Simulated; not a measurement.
# The cost of calculations on C2H2BrNO

C2H2BrNO (SMILES N=C(Br)C=O) has 7 atoms, and is taken here as neutral and with spin multiplicity 3, which need not be its ground state. A run at the CCSD(T)/cc-pVDZ level (93 basis functions) needed 65 s, on 1 thread of an AMD EPYC 9R45 (Zen 5). Every run below took under five minutes.

Neighbour distances include: C–Br 1.91 Å, C–O 1.19 Å, C–N 1.25 Å, C–C 1.51 Å. Single points, computed with an electronic-structure code. Settings: cc-pVDZ (93 functions); unrestricted. Each one ran with 1 thread of an AMD EPYC 9R45 (Zen 5).

| Method | Energy (hartree) | Correlation energy (hartree) | Wall time | Notes |
| --- | --- | --- | --- | --- |
| PBE | −2780.78129 | – | 6.0 s |  |
| SVWN5 | −2776.17299 | – | 3.9 s |  |
| r²SCAN | −2781.27713 | – | 14 s |  |
| HF | −2778.49299 | – | 5.1 s |  |
| B3LYP | −2781.41477 | – | 8.4 s |  |
| BHLYP | −2781.26004 | – | 7.8 s |  |
| PBE0 | −2780.86244 | – | 9.0 s |  |
| MP2 | −2779.15822 | −0.66523 | 6.0 s | 13 frozen orbitals |
| CCSD(T) | −2779.23348 | −0.74049 | 65 s | 13 frozen orbitals |

No ratio to PBE is drawn for the higher levels, because of different settings or searches for a lower state. MP2 gives 90 % of the correlation energy of CCSD(T).

The CCSD(T) run was launched with `dft run input.yaml --threads 1 --pin off --max-ram 2610MiB --events-out events.jsonl --progress --plain --runs-dir runs`.

Times are wall-clock times, each measured once on a host shared with other jobs, which makes it rough. The program was a development build of December 2026, and later builds may differ in speed. Unless noted, its times include a search for a lower state from other starts. The results hold for the settings shown, and need not be converged.
